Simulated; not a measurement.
# Timings for CH4ClFGeO: BLYP, CCSD(T) and more

CH4ClFGeO (SMILES [CH3][Ge]([OH])([F])[Cl]) has 9 atoms, and is taken here as neutral and with spin multiplicity 1. A run at the CCSD(T)/def2-TZVPP level (239 basis functions) needed 9.5 s, on one NVIDIA H100 GPU and 2 threads of an AMD EPYC 7R13 (Zen 3).

Neighbour distances include: Ge–Cl 2.14 Å, Ge–F 1.73 Å, Ge–O 1.75 Å, Ge–C 1.92 Å. Single points, computed with an electronic-structure code.

| Method | Basis | Energy (hartree) | Correlation energy (hartree) | HOMO–LUMO gap (eV) | Dipole (D) | Wall time | Hardware | Notes |
| --- | --- | --- | --- | --- | --- | --- | --- | --- |
| BLYP-D4 | def2-TZVPP (239 functions) | −2753.05091 | – | 6.38 | – | 6.5 s | 2 threads, AMD EPYC 7R13 (Zen 3) |  |
| revPBE-D4 | def2-TZVPP (239 functions) | −2752.72672 | – | 6.56 | – | 4.5 s | 2 threads, AMD EPYC 7R13 (Zen 3) |  |
| B97M-V | def2-TZVPP (239 functions) | −2752.46434 | – | 7.35 | – | 17 s | 2 threads, AMD EPYC 7R13 (Zen 3) |  |
| r²SCAN-D4 | def2-TZVPP (239 functions) | −2752.89259 | – | 7.32 | 1.75 | 10 s | 2 threads, AMD EPYC 7R13 (Zen 3) | also forces |
| HSE06-D4 | def2-TZVPP (239 functions) | −2752.38040 | – | 8.34 | – | 23 s | 2 threads, AMD EPYC 7R13 (Zen 3) |  |
| LC-ωPBE | def2-TZVPP (239 functions) | −2752.51172 | – | 14.28 | – | 11 s | 2 threads, AMD EPYC 7R13 (Zen 3) |  |
| PBE0-D4 | def2-TZVPP (239 functions) | −2752.39752 | – | 9.12 | – | 12 s | 2 threads, AMD EPYC 7R13 (Zen 3) |  |
| PBE-QIDH | def2-TZVPP (239 functions) | −2751.96074 | – | – | – | 13 s | 2 threads, AMD EPYC 7R13 (Zen 3) | 17 frozen orbitals |
| MP2 | def2-QZVPP (450 functions) | −2751.12361 | −1.44377 | – | – | 15 s | 1 × NVIDIA H100 + 2 threads, AMD EPYC 7R13 (Zen 3) | 17 frozen orbitals |
| RPA@PBE | def2-TZVPP (239 functions) | −2751.25112 | −1.71351 | – | – | 11 s | 2 threads, AMD EPYC 7R13 (Zen 3) | 17 frozen orbitals |
| CCSD(T) | def2-TZVPP (239 functions) | −2750.78667 | −1.17194 | – | – | 9.5 s | 1 × NVIDIA H100 + 2 threads, AMD EPYC 7R13 (Zen 3) | 17 frozen orbitals |

No ratio to BLYP-D4/def2-TZVPP is drawn for the higher levels, because of different hardware or settings or possibly different loads on the hosts. A busy host probably lengthened several of these runs.

The CCSD(T)/def2-TZVPP run was launched with `dft run in.yaml --threads 2 --pin off --events-out ev --progress --plain --max-ram 32768MiB --backend cuda --devices 0, --max-vram 18GiB`.

Each time is the wall time of a single run on a shared host, where other jobs can slow it. Other jobs may have used the GPU too. The times of the program are those of a development build of December 2026. Unless noted, its times include a search for a lower state from other starts. Results belong to these settings; their convergence is not shown here.
